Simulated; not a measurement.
# What PBE and r²SCAN cost for SrMg3Te4

The system is a crystal of composition SrMg3Te4. A run at the r²SCAN level (8 atoms, 4×4×4 k mesh) finished in 11 s, on 2 threads of an Arm Neoverse V1.

Cell: 8 atoms, space group Pm-3m, edges of 6.197 Å, angles of 90°, 29.75 Å³ per atom. Single points with forces and stress, computed with an electronic-structure code. Settings: a 4×4×4 k mesh; no spin polarisation. Hardware for each run: 2 threads of an Arm Neoverse V1.

| Method | Basis | Gap (eV) | Pressure (GPa) | Wall time | Notes |
| --- | --- | --- | --- | --- | --- |
| PBE | PAW, 420 eV | 0.16 | 0.5 | 6.2 s | also bands on a path |
| r²SCAN | PAW, 500 eV | 0.68 | 0.0 | 11 s |  |

No cost ratio is given, since the runs differ in settings.

The r²SCAN run was launched with `dft run input.yaml --threads 2 --pin off --max-ram 3686MiB --backend cpu --events-out ev --progress --plain --runs-dir out`.

Times are wall-clock times, each measured once on a host shared with other jobs, which makes it rough. The program was a development build of December 2026, and later builds may differ in speed. Gaps are read on the k mesh, which can miss the band edges. The results hold for the settings shown, and need not be converged.
